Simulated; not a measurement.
# C14H6F6O3: results and run times by method

C14H6F6O3 has 29 atoms, and is taken here with a charge of −1 and with spin multiplicity 2. A run at the PBE0-D4/def2-TZVP level (749 basis functions) finished in 13 s, on one NVIDIA H100 GPU and 2 threads of an AMD EPYC 7R13 (Zen 3). Every run below took under a minute.

Neighbour distances: C–F 1.34 Å, C–O 1.36 Å, C–C 1.37 to 1.49 Å, C–H 1.09 Å. Single points, computed with an electronic-structure code. Settings: def2-TZVP (749 functions); unrestricted; no search from other starts; density fitting. Each one ran with one NVIDIA H100 GPU and 2 threads of an AMD EPYC 7R13 (Zen 3).

| Method | Energy (hartree) | Wall time | Notes |
| --- | --- | --- | --- |
| PBE-D4 | −1360.98910 | 7.0 s | started from an earlier run |
| PBE0-D4 | −1360.99388 | 13 s |  |

No ratio is drawn from the two times, since the runs differ in settings. The highest filled level lies above zero in at least one run, where the extra charge is then held only by the finite basis.

The PBE0-D4 run was launched with `dft run in.yaml --threads 2 --pin off --events-out ev --progress --plain --max-ram 20480MiB --backend cuda --devices 0, --max-vram 18GiB`.

Each time is the wall time of a single run on a host shared with other jobs, which makes it rough. Other jobs may have used the GPU too. The times of the program are those of a development build of December 2026. Results belong to these settings; their convergence is not shown here.
